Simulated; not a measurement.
# GeTe4: results and run times by method

GeTe4 has 5 atoms, and is taken here as neutral and with spin multiplicity 1. A run at the CCSD(T)/def2-SVP level (136 basis functions) finished in 59 s, on 4 threads of an Arm Neoverse V1, building on an earlier run. Every run below took under five minutes.

Neighbour distances: Te–Te 2.74 to 2.83 Å, Ge–Te 2.73 to 2.82 Å. Single points, computed with an electronic-structure code. Settings: no search from other starts; core potential; started from an earlier run. Each run used 4 threads of an Arm Neoverse V1.

| Method | Basis | Energy (hartree) | Correlation energy (hartree) | HOMO–LUMO gap (eV) | Wall time | Notes |
| --- | --- | --- | --- | --- | --- | --- |
| PBE-D4 | def2-TZVP (248 functions) | −3148.95224 | – | 1.04 | 4.3 s |  |
| r²SCAN-D4 | def2-TZVP (248 functions) | −3149.67252 | – | 1.23 | 9.5 s |  |
| PBE0-D4 | def2-TZVP (248 functions) | −3149.05588 | – | 2.48 | 13 s |  |
| ωB97X-V | def2-TZVP (248 functions) | −3148.97319 | – | 6.23 | 22 s |  |
| MP2 | def2-TZVP (248 functions) | −3145.57477 | −2.07900 | – | 12 s | 25 frozen orbitals |
| RPA@PBE | def2-TZVP (248 functions) | −3146.05058 | −2.64466 | – | 16 s | 25 frozen orbitals |
| CCSD(T) | def2-SVP (136 functions) | −3143.91791 | −0.73262 | – | 59 s | 25 frozen orbitals |

No ratio to PBE-D4/def2-TZVP is drawn for the higher levels, because of different settings or a start from an earlier run.

The CCSD(T)/def2-SVP run was launched with `dft run in.yaml --threads 4 --pin off --events-out ev --progress --plain --max-ram 4787MiB`.

Each time is the wall time of a single run on a host shared with other jobs, which makes it rough. The times of the program are those of a development build of December 2026. Results belong to these settings; their convergence is not shown here.
